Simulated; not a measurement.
Timings for AlSiNH7: HF and r²SCAN

AlSiNH7 has 10 atoms, and is taken here with a charge of +1 and with spin multiplicity 1. A run at the r²SCAN-D4/def2-SVP level (85 basis functions) needed 1.2 s, on 2 threads of an Arm Neoverse V2. Every run below took under ten seconds.

Neighbour distances include: Al–Si 2.49 Å, Al–N 1.77 Å, Si–H 1.48 Å, Al–H 1.53 Å. No bond of normal length joins AlSiNH5, H and H, which come within 0.87 Å. Single points, run with an electronic-structure code. Hardware for each run: 2 threads of an Arm Neoverse V2.

Method     Basis                    Energy (hartree)  Wall time  Notes
r²SCAN-D4  def2-SVP (85 functions)  −590.23322        1.2 s      no search from other starts
HF         STO-3G (30 functions)    −582.17373        0.08 s

No cost ratio is given, since the runs differ in settings.

The r²SCAN-D4/def2-SVP run was launched with:
    dft run input.yaml --threads 2 --pin off --max-ram 4350MiB --events-out events.jsonl --progress --plain --runs-dir runs

Each time is the wall time of a single run on a host shared with other jobs, which makes it rough. The program was a development build of December 2026, and later builds may differ in speed. Unless noted, its times include a search for a lower state from other starts. The results hold for the settings shown, and need not be converged.
